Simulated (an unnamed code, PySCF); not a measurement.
# What BP86 and PBE0 cost for C5H4O3

C5H4O3 (SMILES O=CC1=COC=CO1) has 12 atoms, and is taken here as neutral and with spin multiplicity 1. A TDDFT calculation at the PBE0/pcJ-1 level (256 basis functions) needed 35 s in PySCF, on 1 thread of an Arm Neoverse V1.

Neighbour distances: C–O 1.21 to 1.40 Å, C–C 1.32 to 1.45 Å, C–H 1.07 to 1.10 Å. TDDFT calculations with polarisability, computed with PySCF 2.14.0 (with in-house routines). Settings: density fitting. Hardware for each run: 1 thread of an Arm Neoverse V1.

| Method | Basis | Lowest singlet excitation (eV) | HOMO–LUMO gap (eV) | Wall time | Notes |
| --- | --- | --- | --- | --- | --- |
| BP86 | 6-311+G(2d,p) (240 functions) | 2.48 | 2.04 | 50 s | 3 singlets |
| PBE0 | pcJ-1 (256 functions) | 3.14 | 4.05 | 35 s | 3 singlets and 5 triplets; Tamm–Dancoff; continuum solvent, dimethylsulfoxide |

No cost ratio is given, since the runs differ in settings.

Another geometry was used too. Neighbour distances: C–O 1.20 to 1.40 Å, C–C 1.32 to 1.46 Å, C–H 1.07 to 1.11 Å. Single point, computed with the unnamed code. Settings: def2-SVP (132 functions); no search from other starts. r²SCAN-D4 result: energy −417.99223 hartree, HOMO–LUMO gap 2.59 eV.

The r²SCAN-D4/def2-SVP run was launched with `dft run input.yaml --threads 2 --pin off --max-ram 5220MiB --events-out events.jsonl --progress --plain --runs-dir runs`.

Each time is the wall time of a single run on a host shared with other jobs, which makes it rough. The results hold for the settings shown, and need not be converged.
